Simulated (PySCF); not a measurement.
# What ωB97X and PBE0 cost for C2H3LiP

C2H3LiP has 7 atoms, and is taken here with a charge of +1 and with spin multiplicity 1. An NMR calculation at the PBE0/pcSseg-1 level (85 basis functions) took 4.0 s in PySCF, on 1 thread of an Intel Xeon Platinum 8259CL (Cascade Lake). Every run below took under ten seconds.

Neighbour distances include: C–P 1.56 Å, Li–P 2.56 Å, C–C 1.45 Å, Li–C 2.41 Å. NMR calculation, run with PySCF 2.14.0 (with in-house routines). Settings: pcSseg-1 (85 functions); density fitting. PBE0 took 4.0 s on 1 thread of an Intel Xeon Platinum 8259CL (Cascade Lake). Result: mean C shielding 73.9 ppm, mean H shielding 28.26 ppm, HOMO–LUMO gap 5.92 eV.

The geometry is the same as above. Single point, run with PySCF 2.14.0 (with in-house routines). Settings: def2-TZVP (131 functions); density fitting. ωB97X-D3(BJ) took 3.8 s on 1 thread of an Intel Xeon Platinum 8259CL (Cascade Lake). Result: energy −426.73782 hartree, HOMO–LUMO gap 10.21 eV.

Times are wall-clock times, each measured once on a shared host, where other jobs can slow it. The results hold for the settings shown, and need not be converged.
